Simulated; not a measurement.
# The cost of calculations on CH3CuSi

CH3CuSi has 6 atoms, and is taken here as neutral and with spin multiplicity 1. A run at the CCSD(T)/def2-TZVP level (131 basis functions) needed 30 s, on 2 threads of an Arm Neoverse V2. Every run below took under a minute.

Neighbour distances include: Cu–Si 2.32 Å, Cu–C 2.05 Å, Si–C 1.76 Å, Cu–H 1.52 Å. Single points, computed with an electronic-structure code. Hardware for each run: 2 threads of an Arm Neoverse V2.
- PBE0 (def2-TZVPD, 155 functions; also forces): 4.8 s; energy −1969.45177 hartree, HOMO–LUMO gap 3.10 eV, dipole 3.78 D
- CCSD(T) (def2-TZVP, 131 functions; 11 frozen orbitals): 30 s; energy −1968.33480 hartree, correlation energy −0.95346 hartree

No ratio is drawn from the two times, since the runs differ in settings.

The CCSD(T)/def2-TZVP run was launched with `dft run input.yaml --threads 2 --pin off --max-ram 4350MiB --events-out events.jsonl --progress --plain --runs-dir runs`.

Each time is the wall time of a single run on a shared host, where other jobs can slow it. The program was a development build of December 2026, and later builds may differ in speed. Unless noted, its times include a search for a lower state from other starts. Results belong to these settings; their convergence is not shown here.
